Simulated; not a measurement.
# The cost of calculations on C5H5BN2

C5H5BN2 (SMILES Bc1n[nH]cc1C#C) has 13 atoms, and is taken here as neutral and with spin multiplicity 1. A run at the r²SCAN-D4/def2-SVP level (137 basis functions) finished in 6.3 s, on 2 threads of an Intel Xeon at 2.5 GHz (Skylake/Cascade Lake).

Neighbour distances include: N–N 1.32 Å, C–N 1.33 to 1.35 Å, C–C 1.20 to 1.44 Å, B–C 1.53 Å. Single points, run with an electronic-structure code. Each one ran with 2 threads of an Intel Xeon at 2.5 GHz (Skylake/Cascade Lake).
- r²SCAN-D4 (def2-SVP, 137 functions; no search from other starts): 6.3 s; energy −327.35242 hartree, HOMO–LUMO gap 3.68 eV
- HF (STO-3G, 45 functions): 1.6 s; energy −321.65747 hartree

No cost ratio is given, since the runs differ in settings.

The r²SCAN-D4/def2-SVP run was launched with `dft run input.yaml --threads 2 --pin off --max-ram 5220MiB --events-out events.jsonl --progress --plain --runs-dir runs`.

Times are wall-clock times, each measured once on a shared host, where other jobs can slow it. The program was a development build of December 2026, and later builds may differ in speed. Unless noted, its times include a search for a lower state from other starts. Results belong to these settings; their convergence is not shown here.
